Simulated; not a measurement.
# Timings for C5H5ClO3: HF and r²SCAN

C5H5ClO3 (SMILES CC(=O)C(=CCl)OC=O) has 14 atoms, and is taken here as neutral and with spin multiplicity 1. A run at the r²SCAN-D4/def2-SVP level (155 basis functions) needed 2.5 s, on 4 threads of an Arm Neoverse V1.

Neighbour distances: C–Cl 1.69 Å, C–O 1.19 to 1.39 Å, C–C 1.34 to 1.50 Å, C–H 1.08 to 1.10 Å. Single points, computed with an electronic-structure code. Hardware for each run: 4 threads of an Arm Neoverse V1.
- r²SCAN-D4 (def2-SVP, 155 functions; no search from other starts): 2.5 s; energy −878.68015 hartree
- HF (STO-3G, 54 functions): 0.28 s; energy −865.96106 hartree

No ratio is drawn from the two times, since the runs differ in settings.

The r²SCAN-D4/def2-SVP run was launched with `dft run input.yaml --threads 4 --pin off --max-ram 7830MiB --events-out events.jsonl --progress --plain --runs-dir runs`.

Times are wall-clock times, each measured once on a host shared with other jobs, which makes it rough. The program was a development build of December 2026, and later builds may differ in speed. Unless noted, its times include a search for a lower state from other starts. The results hold for the settings shown, and need not be converged.
